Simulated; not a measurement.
# PNH2O: results and run times by method

PNH2O (SMILES NP=O) has 5 atoms, and is taken here as neutral and with spin multiplicity 1. A run at the CCSD(T)/def2-TZVPP level (132 basis functions) finished in 16 s, on 1 thread of an Arm Neoverse V1.

Neighbour distances: P–O 1.49 Å, P–N 1.67 Å, N–H 1.02 Å. Single points, computed with an electronic-structure code. Hardware for each run: 1 thread of an Arm Neoverse V1.
- PBE0 (def2-TZVPD, 138 functions; also forces): 3.3 s; energy −472.36614 hartree, HOMO–LUMO gap 5.98 eV, dipole 3.98 D
- CCSD(T) (def2-TZVPP, 132 functions; 7 frozen orbitals): 16 s; energy −471.94902 hartree, correlation energy −0.63037 hartree

No ratio is drawn from the two times, since the runs differ in settings.

Another geometry was used too. Neighbour distances: P–O 1.46 Å, P–N 1.67 Å, N–H 1.00 to 1.01 Å. Single point, computed with an electronic-structure code. Settings: def2-SVP (56 functions); no search from other starts. r²SCAN-D4 took 1.2 s on 1 thread of an Arm Neoverse V1. Result: energy −472.24786 hartree.

The CCSD(T)/def2-TZVPP run was launched with `dft run input.yaml --threads 1 --pin off --max-ram 2610MiB --events-out events.jsonl --progress --plain --runs-dir runs`.

Times are wall-clock times, each measured once on a shared host, where other jobs can slow it. The times of the program are those of a development build of December 2026. Unless noted, its times include a search for a lower state from other starts. The results hold for the settings shown, and need not be converged.
